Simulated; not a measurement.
# The cost of calculations on Al2SiH4ClF

Al2SiH4ClF has 9 atoms, and is taken here with a charge of −1 and with spin multiplicity 2. A run at the ωB97/6-31++G** level (130 basis functions) took 13 s, on 4 threads of an Arm Neoverse V2.

Neighbour distances include: Al–Cl 2.22 to 2.51 Å, Al–Si 2.43 to 2.49 Å, Si–F 1.61 Å, Si–H 1.49 Å. Single point with forces, computed with an electronic-structure code. Settings: def2-SVP (106 functions); unrestricted. ωB97X-V took 16 s on 4 threads of an Arm Neoverse V2. Result: energy −1336.22728 hartree.

Another geometry was used too. Neighbour distances include: Al–Cl 2.20 to 2.47 Å, Al–Si 2.38 to 2.50 Å, Si–F 1.65 Å, Si–H 1.52 Å. The geometry need not be a minimum. Single point, run with an electronic-structure code. Settings: 6-31++G** (130 functions); unrestricted. ωB97 took 13 s on 4 threads of an Arm Neoverse V2. Result: energy −1336.83277 hartree.

The ωB97/6-31++G** run was launched with `dft run in.yaml --threads 4 --pin off --events-out ev --progress --plain --max-ram 10444MiB`.

Each time is the wall time of a single run on a host shared with other jobs, which makes it rough. The times of the program are those of a development build of December 2026. Unless noted, its times include a search for a lower state from other starts. Results belong to these settings; their convergence is not shown here.
